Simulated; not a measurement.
# Ag2Br at 3 levels of theory: results, times and hardware

Ag2Br has 3 atoms, and is taken here with a charge of −1 and with spin multiplicity 1. A run at the PBE0-D4/def2-TZVPD level (137 basis functions) needed 2.0 s, on 4 threads of an Arm Neoverse V2. Every run below took under ten seconds.

Neighbour distances: Ag–Ag 2.63 Å, Ag–Br 2.42 Å. Single points, run with an electronic-structure code. Settings: def2-TZVPD (137 functions); core potential. Each one ran with 4 threads of an Arm Neoverse V2.
- PBE-D4 (no search from other starts; started from an earlier run): 1.5 s; energy −2867.93152 hartree, HOMO–LUMO gap 1.90 eV
- r²SCAN-D4 (no search from other starts; started from an earlier run): 3.1 s; energy −2868.36932 hartree, HOMO–LUMO gap 2.15 eV
- PBE0-D4: 2.0 s; energy −2867.97509 hartree, HOMO–LUMO gap 3.13 eV

No ratio to PBE-D4 is drawn for r²SCAN-D4 or PBE0-D4, because of different settings or a start from an earlier run.

The PBE0-D4 run was launched with `dft run in.yaml --threads 4 --pin off --events-out ev --progress --plain --max-ram 3916MiB`.

Each time is the wall time of a single run on a shared host, where other jobs can slow it. The times of the program are those of a development build of December 2026. Unless noted, its times include a search for a lower state from other starts. The results hold for the settings shown, and need not be converged.
